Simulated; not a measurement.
# C2H6FSc at 2 levels of theory: results, times and hardware

C2H6FSc has 10 atoms, and is taken here as neutral and with spin multiplicity 1. A run at the r²SCAN-D4/def2-SVP level (103 basis functions) needed 2.6 s, on 2 threads of an Arm Neoverse V1. Every run below took under ten seconds.

Neighbour distances include: Sc–C 2.40 Å, C–F 1.35 Å, C–C 1.48 Å, Sc–H 1.79 to 1.84 Å. Single points, run with an electronic-structure code. Hardware for each run: 2 threads of an Arm Neoverse V1.

| Method | Basis | Energy (hartree) | HOMO–LUMO gap (eV) | Wall time | Notes |
| --- | --- | --- | --- | --- | --- |
| r²SCAN-D4 | def2-SVP (103 functions) | −939.85240 | 1.71 | 2.6 s | no search from other starts |
| HF | STO-3G (39 functions) | −928.37997 | – | 0.22 s |  |

No ratio is drawn from the two times, since the runs differ in settings.

The r²SCAN-D4/def2-SVP run was launched with `dft run input.yaml --threads 2 --pin off --max-ram 5220MiB --events-out events.jsonl --progress --plain --runs-dir runs`.

Times are wall-clock times, each measured once on a shared host, where other jobs can slow it. The program was a development build of December 2026, and later builds may differ in speed. Unless noted, its times include a search for a lower state from other starts. The results hold for the settings shown, and need not be converged.
